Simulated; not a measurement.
# The cost of calculations on CHGeNaSi

CHGeNaSi (SMILES [Na][Si]1=[Ge]=[CH]1) has 5 atoms, and is taken here as neutral and with spin multiplicity 3, which need not be its ground state. A run at the r²SCAN-D4/def2-SVP level (84 basis functions) took 6.6 s, on 2 threads of an Intel Xeon at 2.5 GHz (Skylake/Cascade Lake).

Neighbour distances include: Ge–Si 2.62 Å, Ge–C 1.84 Å, Na–Si 2.80 Å, Si–C 1.84 Å. Single points, run with an electronic-structure code. Settings: unrestricted. Hardware for each run: 2 threads of an Intel Xeon at 2.5 GHz (Skylake/Cascade Lake).

| Method | Basis | Energy (hartree) | Wall time | Notes |
| --- | --- | --- | --- | --- |
| r²SCAN-D4 | def2-SVP (84 functions) | −2566.88155 | 6.6 s | no search from other starts |
| HF | STO-3G (42 functions) | −2535.00926 | 2.9 s |  |

No ratio is drawn from the two times, since the runs differ in settings. ⟨S²⟩ of the unrestricted determinant reaches 2.57, against 2.00 for a pure spin state.

The r²SCAN-D4/def2-SVP run was launched with `dft run input.yaml --threads 2 --pin off --max-ram 4350MiB --events-out events.jsonl --progress --plain --runs-dir runs`.

Each time is the wall time of a single run on a shared host, where other jobs can slow it. The program was a development build of December 2026, and later builds may differ in speed. Unless noted, its times include a search for a lower state from other starts. The results hold for the settings shown, and need not be converged.
